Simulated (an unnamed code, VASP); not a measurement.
# La2N2Te: PBE and r²SCAN

The system is a crystal of composition La2N2Te. A run at the r²SCAN level (5 atoms, 5×5×5 k mesh) took 13 s in the unnamed code, on 1 thread of an Intel Xeon Platinum 8259CL (Cascade Lake).

Starting cell: 5 atoms, space group I4/mmm, edges of 4.135, 4.135 and 7.196 Å, angles of 73.3°, 73.3° and 90°, 22.49 Å³ per atom. Relaxation of cell and atoms, computed with VASP 6.6.1. Settings: plane waves to 600 eV with PAW (La, N, Te); a 5×5×5 k mesh; no spin polarisation; PBE. Result: relaxed volume 23.96 Å³/atom, no gap.

Another cell: 5 atoms, space group I4/mmm, edges of 4.109, 4.109 and 7.149 Å, angles of 73.3°, 73.3° and 90°, 22.06 Å³ per atom. Single point with forces and stress, run with the unnamed code. Settings: plane waves to 500 eV with PAW; a 5×5×5 k mesh; no spin polarisation. r²SCAN took 13 s on 1 thread of an Intel Xeon Platinum 8259CL (Cascade Lake). Result: no gap, pressure 2.7 GPa, largest force 0.131 eV/Å.

The r²SCAN run was launched with `dft run input.yaml --threads 1 --pin off --max-ram 2560MiB --backend cpu --events-out ev --progress --plain --runs-dir out`.

Times are wall-clock times, each measured once on a shared host, where other jobs can slow it. The unnamed code was a development build of December 2026, and later builds may differ in speed. Results belong to these settings; their convergence is not shown here.
